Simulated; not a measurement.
# C8H5NO2Ru at 6 levels of theory: results, times and hardware

C8H5NO2Ru has 17 atoms, and is taken here as neutral and with spin multiplicity 3, which need not be its ground state. A run at the MP2/def2-SVP level (210 basis functions) finished in 13 s, on 4 threads of an Intel Xeon at 2.6 GHz, building on an earlier run. Every run below took under five minutes.

Neighbour distances include: Ru–C 1.86 to 2.41 Å, C–O 1.15 to 1.16 Å, C–N 1.18 Å, C–C 1.42 to 1.43 Å. Single points, computed with an electronic-structure code. Settings: unrestricted; no search from other starts; core potential; started from an earlier run. Each one ran with 4 threads of an Intel Xeon at 2.6 GHz.

| Method | Basis | Energy (hartree) | Correlation energy (hartree) | Wall time | Notes |
| --- | --- | --- | --- | --- | --- |
| PBE-D4 | def2-TZVP (411 functions) | −607.64302 | – | 15 s |  |
| r²SCAN-D4 | def2-TZVP (411 functions) | −607.96444 | – | 29 s |  |
| HF | def2-TZVP (411 functions) | −604.31128 | – | 3.7 min |  |
| LC-ωPBE | def2-TZVP (411 functions) | −607.79904 | – | 34 s |  |
| PBE0-D4 | def2-TZVP (411 functions) | −607.58403 | – | 46 s |  |
| MP2 | def2-SVP (210 functions) | −605.69145 | −2.00054 | 13 s | 11 frozen orbitals |

No ratio to PBE-D4/def2-TZVP is drawn for the higher levels, because of different settings or a start from an earlier run. ⟨S²⟩ of the unrestricted determinant reaches 2.20, against 2.00 for a pure spin state.

The MP2/def2-SVP run was launched with `dft run in.yaml --threads 4 --pin off --events-out ev --progress --plain --max-ram 6963MiB`.

Times are wall-clock times, each measured once on a host shared with other jobs, which makes it rough. The times of the program are those of a development build of December 2026. The results hold for the settings shown, and need not be converged.
